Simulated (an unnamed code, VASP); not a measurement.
# Timings for TiPdSe2: r²SCAN

The system is a crystal of composition TiPdSe2. A run at the r²SCAN level (4 atoms, 12×12×6 k mesh) needed 28 s in the unnamed code, on 1 thread of an Intel Xeon 6975P-C (Granite Rapids).

Starting cell: 4 atoms, space group P3m1, edges of 3.892, 3.892 and 6.330 Å, angles of 90°, 90° and 120°, 20.75 Å³ per atom. Relaxation of cell and atoms, run with VASP 6.6.1. Settings: plane waves to 500 eV with PAW (Pd, Se, Ti_sv); a 12×12×6 k mesh; no spin polarisation; PBE, with 1 MPI rank on an Intel Xeon. Result: relaxed volume 20.78 Å³/atom, gap 0.06 eV.

Another cell: 4 atoms, space group P3m1, edges of 3.895, 3.895 and 6.314 Å, angles of 90°, 90° and 120°, 20.74 Å³ per atom. Single point with forces and stress, run with the unnamed code. Settings: plane waves to 500 eV with PAW; a 12×12×6 k mesh; no spin polarisation. r²SCAN took 28 s on 1 thread of an Intel Xeon 6975P-C (Granite Rapids). Result: gap 0.07 eV, pressure −1.6 GPa, largest force 0.051 eV/Å.

The r²SCAN run was launched with `dft run input.yaml --threads 1 --pin off --max-ram 2560MiB --backend cpu --events-out ev --progress --plain --runs-dir out`.

Times are wall-clock times, each measured once on a host shared with other jobs, which makes it rough. The unnamed code was a development build of December 2026, and later builds may differ in speed. Gaps are read on the k mesh, which can miss the band edges. The results hold for the settings shown, and need not be converged.
